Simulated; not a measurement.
# The cost of calculations on Si7

Si7 has 7 atoms, and is taken here with a charge of +1 and with spin multiplicity 2. A run at the CCSD(T)/def2-SVP level (126 basis functions) finished in 24 s, on 4 threads of an Arm Neoverse V1, building on an earlier run. Every run below took under a minute.

Neighbour distances: Si–Si 2.40 to 2.65 Å. Single points, computed with an electronic-structure code. Settings: unrestricted; no search from other starts. Hardware for each run: 4 threads of an Arm Neoverse V1.

| Method | Basis | Energy (hartree) | Correlation energy (hartree) | Wall time | Notes |
| --- | --- | --- | --- | --- | --- |
| PBE-D4 | def2-TZVP (259 functions) | −2025.25364 | – | 9.0 s | started from an earlier run |
| r²SCAN-D4 | def2-TZVP (259 functions) | −2026.04592 | – | 25 s | started from an earlier run |
| HF | def2-TZVP (259 functions) | −2022.20142 | – | 41 s | started from an earlier run |
| B3LYP-D4 | 6-31G (91 functions) | −2025.98052 | – | 3.5 s |  |
| PBE0-D4 | def2-TZVP (259 functions) | −2025.40205 | – | 27 s | started from an earlier run |
| PBE-QIDH | def2-TZVP (259 functions) | −2024.76391 | – | 30 s | 35 frozen orbitals; started from an earlier run |
| MP2 | def2-TZVP (259 functions) | −2022.99278 | −0.79133 | 20 s | 35 frozen orbitals; started from an earlier run |
| RPA@PBE | def2-TZVP (259 functions) | −2023.39102 | −1.27487 | 15 s | 35 frozen orbitals; started from an earlier run |
| CCSD(T) | def2-SVP (126 functions) | −2022.21555 | −0.73135 | 24 s | 35 frozen orbitals; started from an earlier run |

No ratio to PBE-D4/def2-TZVP is drawn for the higher levels, because of different settings or a start from an earlier run. ⟨S²⟩ of the unrestricted determinant reaches 1.13, against 0.75 for a pure spin state. The T1 diagnostic reaches 0.047, so coupled cluster is less dependable here than usual.

The CCSD(T)/def2-SVP run was launched with `dft run in.yaml --threads 4 --pin off --events-out ev --progress --plain --max-ram 4787MiB`.

Times are wall-clock times, each measured once on a shared host, where other jobs can slow it. The times of the program are those of a development build of December 2026. Results belong to these settings; their convergence is not shown here.
